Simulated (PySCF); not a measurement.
# How long does PBE0 take for C3H4F3?

C3H4F3 (SMILES [CH2-]CC(F)(F)F) has 10 atoms, and is taken here with a charge of −1 and with spin multiplicity 1. An NMR calculation at the PBE0/pcSseg-1 level (122 basis functions) needed 7.5 s in PySCF, on 1 thread of an Arm Neoverse V1. Every run below took under a minute.

Neighbour distances: C–F 1.34 to 1.37 Å, C–C 1.50 to 1.51 Å, C–H 1.10 to 1.13 Å. NMR calculation, computed with PySCF 2.14.0 (with in-house routines). Settings: pcSseg-1 (122 functions); density fitting. PBE0 took 7.5 s on 1 thread of an Arm Neoverse V1. Result: mean C shielding 128.0 ppm, mean H shielding 30.46 ppm, HOMO–LUMO gap 4.74 eV.

The geometry is the same as above. Single point, computed with PySCF 2.14.0 (with in-house routines). Settings: ma-def2-TZVP (234 functions); density fitting; continuum solvent, 1,4-dioxane. ωB97X-D3(BJ) took 11 s on 1 thread of an Arm Neoverse V1. Result: energy −416.52927 hartree, HOMO–LUMO gap 6.73 eV.

Times are wall-clock times, each measured once on a host shared with other jobs, which makes it rough. The results hold for the settings shown, and need not be converged.
